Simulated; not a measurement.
# How long does CCSD(T) take for CH4BF?

CH4BF (SMILES CBF) has 7 atoms, and is taken here as neutral and with spin multiplicity 1. A run at the CCSD(T)/cc-pV(Q+d)Z level (285 basis functions) finished in 25 s, on one NVIDIA H100 GPU and 2 threads of an AMD EPYC 7R13 (Zen 3).

Neighbour distances: B–F 1.33 Å, B–C 1.55 Å, C–H 1.09 to 1.10 Å, B–H 1.20 Å. Single points, computed with an electronic-structure code.

| Method | Basis | Energy (hartree) | Correlation energy (hartree) | HOMO–LUMO gap (eV) | Dipole (D) | Wall time | Hardware | Notes |
| --- | --- | --- | --- | --- | --- | --- | --- | --- |
| LDA | def2-TZVPP (149 functions) | −164.00928 | – | 5.72 | – | 0.87 s | 2 threads, AMD EPYC 7R13 (Zen 3) |  |
| BLYP-D4 | def2-TZVPP (149 functions) | −165.28874 | – | 5.99 | – | 1.5 s | 2 threads, AMD EPYC 7R13 (Zen 3) |  |
| B97M-V | def2-TZVPP (149 functions) | −165.30507 | – | 6.73 | – | 4.8 s | 2 threads, AMD EPYC 7R13 (Zen 3) |  |
| r²SCAN-D4 | def2-TZVPP (149 functions) | −165.24304 | – | 6.70 | 1.29 | 2.3 s | 2 threads, AMD EPYC 7R13 (Zen 3) | also forces |
| HSE06-D4 | def2-TZVPP (149 functions) | −165.13750 | – | 7.73 | – | 1.5 s | 2 threads, AMD EPYC 7R13 (Zen 3) |  |
| PBE0-D4 | def2-TZVPP (149 functions) | −165.14632 | – | 8.52 | – | 1.7 s | 2 threads, AMD EPYC 7R13 (Zen 3) |  |
| ωB97X-V | def2-TZVPP (149 functions) | −165.27723 | – | 13.27 | – | 3.9 s | 2 threads, AMD EPYC 7R13 (Zen 3) |  |
| PBE-QIDH | def2-TZVPP (149 functions) | −165.12481 | – | – | – | 2.7 s | 2 threads, AMD EPYC 7R13 (Zen 3) | 3 frozen orbitals |
| RPA@PBE | def2-TZVPP (149 functions) | −165.28539 | −0.86665 | – | – | 2.0 s | 2 threads, AMD EPYC 7R13 (Zen 3) | 3 frozen orbitals |
| CCSD(T) | def2-TZVPP (149 functions) | −165.02095 | −0.57113 | – | – | 12 s | 2 threads, AMD EPYC 7R13 (Zen 3) | 3 frozen orbitals |
| CCSD(T) | cc-pV(Q+d)Z (285 functions) | −165.06704 | −0.61207 | – | – | 25 s | 1 × NVIDIA H100 + 2 threads, AMD EPYC 7R13 (Zen 3) | 3 frozen orbitals |

No ratio to LDA/def2-TZVPP is drawn for the higher levels, because of different hardware or settings or a very short run. A busy host probably lengthened the run of CCSD(T)/cc-pV(Q+d)Z.

The CCSD(T)/cc-pV(Q+d)Z run was launched with `dft run in.yaml --threads 2 --pin off --events-out ev --progress --plain --max-ram 32768MiB --backend cuda --devices 0, --max-vram 18GiB`.

Each time is the wall time of a single run on a shared host, where other jobs can slow it. Other jobs may have used the GPU too. The times of the program are those of a development build of December 2026. Unless noted, its times include a search for a lower state from other starts. The results hold for the settings shown, and need not be converged.
